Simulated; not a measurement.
# CH5Al2Cl: results and run times by method

CH5Al2Cl (SMILES [CH3][AlH-]([AlH+])[Cl]) has 9 atoms, and is taken here as neutral and with spin multiplicity 1. A run at the r²SCAN-D4/def2-SVP level (93 basis functions) took 1.7 s, on 1 thread of an Intel Xeon 6975P-C (Granite Rapids). Every run below took under ten seconds.

Neighbour distances include: Al–Cl 2.03 Å, Al–Al 2.55 Å, Al–C 2.03 Å, Al–H 1.57 to 1.61 Å. Single points, computed with an electronic-structure code. Each one ran with 1 thread of an Intel Xeon 6975P-C (Granite Rapids).

| Method | Basis | Energy (hartree) | HOMO–LUMO gap (eV) | Wall time | Notes |
| --- | --- | --- | --- | --- | --- |
| r²SCAN-D4 | def2-SVP (93 functions) | −985.73716 | 2.41 | 1.7 s | no search from other starts |
| HF | STO-3G (37 functions) | −972.96056 | – | 0.16 s |  |

No ratio is drawn from the two times, since the runs differ in settings.

The r²SCAN-D4/def2-SVP run was launched with `dft run input.yaml --threads 1 --pin off --max-ram 2610MiB --events-out events.jsonl --progress --plain --runs-dir runs`.

Each time is the wall time of a single run on a shared host, where other jobs can slow it. The times of the program are those of a development build of December 2026. Unless noted, its times include a search for a lower state from other starts. Results belong to these settings; their convergence is not shown here.
